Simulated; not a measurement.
# C5H4O2S2: results and run times by method

C5H4O2S2 (SMILES O=C1CC(=C=S)SCO1) has 13 atoms, and is taken here as neutral and with spin multiplicity 1. A run at the CCSD(T)/def2-SVP level (154 basis functions) took 41 s, on 4 threads of an Arm Neoverse V2. Every run below took under a minute.

Neighbour distances: C–S 1.56 to 1.81 Å, C–O 1.19 to 1.40 Å, C–C 1.32 to 1.52 Å, C–H 1.10 to 1.11 Å. Single points, run with an electronic-structure code. Hardware for each run: 4 threads of an Arm Neoverse V2.

| Method | Basis | Energy (hartree) | Correlation energy (hartree) | Wall time | Notes |
| --- | --- | --- | --- | --- | --- |
| MP2 | def2-TZVPP (357 functions) | −1138.13800 | −1.58436 | 11 s | 17 frozen orbitals |
| CCSD(T) | def2-SVP (154 functions) | −1137.24544 | −1.36881 | 41 s | 17 frozen orbitals |

No ratio is drawn from the two times, since the runs differ in settings.

Another geometry was used too. Neighbour distances: C–S 1.56 to 1.83 Å, C–O 1.19 to 1.39 Å, C–C 1.30 to 1.52 Å, C–H 1.09 to 1.10 Å. Single point, computed with an electronic-structure code. Settings: def2-SVP (154 functions); no search from other starts. r²SCAN-D4 took 2.0 s on 4 threads of an Arm Neoverse V2. Result: energy −1138.98349 hartree.

The CCSD(T)/def2-SVP run was launched with `dft run input.yaml --threads 4 --pin off --max-ram 7830MiB --events-out events.jsonl --progress --plain --runs-dir runs`.

Times are wall-clock times, each measured once on a shared host, where other jobs can slow it. The times of the program are those of a development build of December 2026. Unless noted, its times include a search for a lower state from other starts. The results hold for the settings shown, and need not be converged.
